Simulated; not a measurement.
What PBE0 and CCSD(T) cost for AlSiNH3F

AlSiNH3F has 7 atoms, and is taken here as neutral and with spin multiplicity 1. A run at the CCSD(T)/def2-TZVP level (154 basis functions) finished in 78 s, on 1 thread of an AMD EPYC (Zen 3).

Neighbour distances include: Al–Si 2.78 Å, Si–F 1.81 Å, Al–F 1.92 Å, Si–N 1.68 Å. Single points, computed with an electronic-structure code. Hardware for each run: 1 thread of an AMD EPYC (Zen 3).

Method   Basis                       Energy (hartree)  Correlation energy (hartree)  HOMO–LUMO gap (eV)  Dipole (D)  Wall time  Notes
PBE0     def2-TZVPD (190 functions)  −688.10079        –                             5.80                2.56        20 s       also forces
CCSD(T)  def2-TZVP (154 functions)   −687.35556        −0.68702                      –                   –           78 s       12 frozen orbitals

No cost ratio is given, since the runs differ in settings.

The CCSD(T)/def2-TZVP run was launched with:
    dft run input.yaml --threads 1 --pin off --max-ram 2610MiB --events-out events.jsonl --progress --plain --runs-dir runs

Times are wall-clock times, each measured once on a host shared with other jobs, which makes it rough. The times of the program are those of a development build of December 2026. Unless noted, its times include a search for a lower state from other starts. The results hold for the settings shown, and need not be converged.
